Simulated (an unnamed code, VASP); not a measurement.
What PBE and r²SCAN cost for AlSiP3

The system is a crystal of composition AlSiP3. A run at the r²SCAN level (20 atoms, 5×3×5 k mesh) needed 12 min in VASP, with 1 MPI rank on an Intel Xeon Platinum 8375C (Ice Lake).

Starting cell: 20 atoms, space group Pnma, edges of 5.861, 9.872 and 6.088 Å, angles of 90°, 17.61 Å³ per atom. Relaxation of the atoms, computed with the unnamed code. Further output: populations, fields on a grid and field gradients. Settings: plane waves to 420 eV with PAW; a 5×3×5 k mesh; no spin polarisation; PBE. Result: gap 0.55 eV.

Cell: 20 atoms, space group Pnma, edges of 5.861, 9.872 and 6.088 Å, angles of 90°, 17.61 Å³ per atom. Single point with forces, stress and field gradients, computed with VASP 6.6.1. Settings: plane waves to 440 eV with PAW (Al, P, Si); a 5×3×5 k mesh; no spin polarisation. r²SCAN took 12 min with 1 MPI rank on an Intel Xeon Platinum 8375C (Ice Lake). Result: gap 0.79 eV, pressure 0.1 GPa, largest force 0.269 eV/Å.

The time of r²SCAN includes a first step with PBE, which took 3.5 min.

Each step of the r²SCAN run was launched with:
    mpirun -np 1 vasp_std > vasp.out

Times are wall-clock times, each measured once on a host shared with other jobs, which makes it rough. Gaps are read on the k mesh, which can miss the band edges. The results hold for the settings shown, and need not be converged.
